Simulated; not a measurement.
# What PBE and r²SCAN cost for Ba3CdTe4

The system is a crystal of composition Ba3CdTe4. A run at the r²SCAN level (8 atoms, 6×6×6 k mesh) took 65 s, on 2 threads of an Arm Neoverse V1.

Cell: 8 atoms, space group I4/mmm, edges of 8.352 Å, angles of 130.9°, 130.9° and 72°, 40.74 Å³ per atom. Single points with forces, stress and bands on a path, computed with an electronic-structure code. Settings: a 6×6×6 k mesh; no spin polarisation. Each run used 2 threads of an Arm Neoverse V1.

| Method | Basis | Gap (eV) | Pressure (GPa) | Largest force (eV/Å) | Wall time |
| --- | --- | --- | --- | --- | --- |
| PBE | PAW, 420 eV | 0.93 | 0.2 | 0.063 | 29 s |
| r²SCAN | PAW, 500 eV | 1.28 | 0.0 | 0.000 | 65 s |

No cost ratio is given, since the runs differ in settings.

The r²SCAN run was launched with `dft run input.yaml --threads 2 --pin off --max-ram 3686MiB --backend cpu --events-out ev --progress --plain --runs-dir out`.

Each time is the wall time of a single run on a shared host, where other jobs can slow it. The program was a development build of December 2026, and later builds may differ in speed. Gaps are read on the k mesh, which can miss the band edges. The results hold for the settings shown, and need not be converged.
